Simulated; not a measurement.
# C6H10O2: results and run times by method

C6H10O2 (SMILES COC1C(O)=CC1C) has 18 atoms, and is taken here as neutral and with spin multiplicity 1. A run at the CCSD(T)/def2-SVP level (162 basis functions) took 3.4 min, on 2 threads of an Intel Xeon at 2.5 GHz (Skylake/Cascade Lake). Every run below took under five minutes.

Neighbour distances: C–O 1.35 to 1.41 Å, C–C 1.35 to 1.57 Å, O–H 0.97 Å, C–H 1.09 to 1.11 Å. Single points, computed with an electronic-structure code. Hardware for each run: 2 threads of an Intel Xeon at 2.5 GHz (Skylake/Cascade Lake).
- MP2 (def2-TZVPP, 388 functions; 8 frozen orbitals): 63 s; energy −384.30310 hartree, correlation energy −1.47111 hartree
- CCSD(T) (def2-SVP, 162 functions; 8 frozen orbitals): 3.4 min; energy −383.69203 hartree, correlation energy −1.29842 hartree

No ratio is drawn from the two times, since the runs differ in settings.

Another geometry was used too. Neighbour distances: C–O 1.35 to 1.41 Å, C–C 1.33 to 1.56 Å, O–H 0.97 Å, C–H 1.07 to 1.10 Å. Single point, run with an electronic-structure code. Settings: def2-SVP (162 functions); no search from other starts. r²SCAN-D4 took 7.8 s on 2 threads of an Intel Xeon at 2.5 GHz (Skylake/Cascade Lake). Result: energy −384.53076 hartree, HOMO–LUMO gap 5.63 eV.

The CCSD(T)/def2-SVP run was launched with `dft run input.yaml --threads 2 --pin off --max-ram 5220MiB --events-out events.jsonl --progress --plain --runs-dir runs`.

Times are wall-clock times, each measured once on a host shared with other jobs, which makes it rough. The program was a development build of December 2026, and later builds may differ in speed. Unless noted, its times include a search for a lower state from other starts. Results belong to these settings; their convergence is not shown here.
